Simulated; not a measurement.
# C10H22S at 4 levels of theory: results, times and hardware

C10H22S has 33 atoms, and is taken here with a charge of +1 and with spin multiplicity 2. A run at the PBE0-D4/def2-TZVP level (479 basis functions) took 97 s, on 4 threads of an Intel Xeon at 2.7 GHz. Every run below took under five minutes.

Neighbour distances: C–S 1.83 Å, C–C 1.53 Å, S–H 1.35 Å, C–H 1.10 to 1.11 Å. Single points, computed with an electronic-structure code. Settings: def2-TZVP (479 functions); unrestricted; no search from other starts. Hardware for each run: 4 threads of an Intel Xeon at 2.7 GHz.
- BLYP-D4 (started from an earlier run): 38 s; energy −792.15988 hartree
- PBE-D4 (started from an earlier run): 35 s; energy −791.64389 hartree
- PBE0-D4: 97 s; energy −791.73348 hartree

No ratio to PBE-D4 is drawn for PBE0-D4, since the runs differ in settings.

The starting geometry is the same as above. Geometry optimisation, run with an electronic-structure code. Settings: def2-SVP (268 functions); unrestricted; no search from other starts. r²SCAN-D4 took 98 s on 4 threads of an Intel Xeon at 2.7 GHz. Result: energy −791.52108 hartree.

The PBE0-D4/def2-TZVP run was launched with `dft run in.yaml --threads 4 --pin off --events-out ev --progress --plain --max-ram 6963MiB`.

Times are wall-clock times, each measured once on a shared host, where other jobs can slow it. The program was a development build of December 2026, and later builds may differ in speed. Results belong to these settings; their convergence is not shown here.
